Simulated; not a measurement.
# How long does CCSD(T) take for C5H5FO3?

C5H5FO3 (SMILES C=C(F)OC(=O)C=CO) has 14 atoms, and is taken here as neutral and with spin multiplicity 1. A run at the CCSD(T)/def2-SVP level (151 basis functions) finished in 1.9 min, on 2 threads of an Arm Neoverse V2. Every run below took under five minutes.

Neighbour distances include: C–F 1.33 Å, C–O 1.22 to 1.37 Å, C–C 1.33 to 1.44 Å, O–H 1.00 Å. Single points, computed with an electronic-structure code. Each run used 2 threads of an Arm Neoverse V2.
- PBE0 (def2-SVPD, 232 functions; also forces): 13 s; energy −518.12027 hartree, HOMO–LUMO gap 5.94 eV, dipole 2.35 D
- MP2 (def2-TZVPP, 349 functions; 9 frozen orbitals): 19 s; energy −518.18928 hartree, correlation energy −1.72672 hartree
- CCSD(T) (def2-SVP, 151 functions; 9 frozen orbitals): 1.9 min; energy −517.31017 hartree, correlation energy −1.46281 hartree

No ratio to PBE0/def2-SVPD is drawn for MP2/def2-TZVPP or CCSD(T)/def2-SVP, since the runs differ in settings.

Another geometry was used too. Neighbour distances include: C–F 1.34 Å, C–O 1.20 to 1.38 Å, C–C 1.32 to 1.45 Å, O–H 0.97 Å. Single point, computed with an electronic-structure code. Settings: def2-SVP (151 functions); no search from other starts. r²SCAN-D4 took 3.3 s on 2 threads of an Arm Neoverse V2. Result: energy −518.36610 hartree, HOMO–LUMO gap 4.29 eV.

The CCSD(T)/def2-SVP run was launched with `dft run input.yaml --threads 2 --pin off --max-ram 5220MiB --events-out events.jsonl --progress --plain --runs-dir runs`.

Times are wall-clock times, each measured once on a shared host, where other jobs can slow it. The times of the program are those of a development build of December 2026. Unless noted, its times include a search for a lower state from other starts. The results hold for the settings shown, and need not be converged.
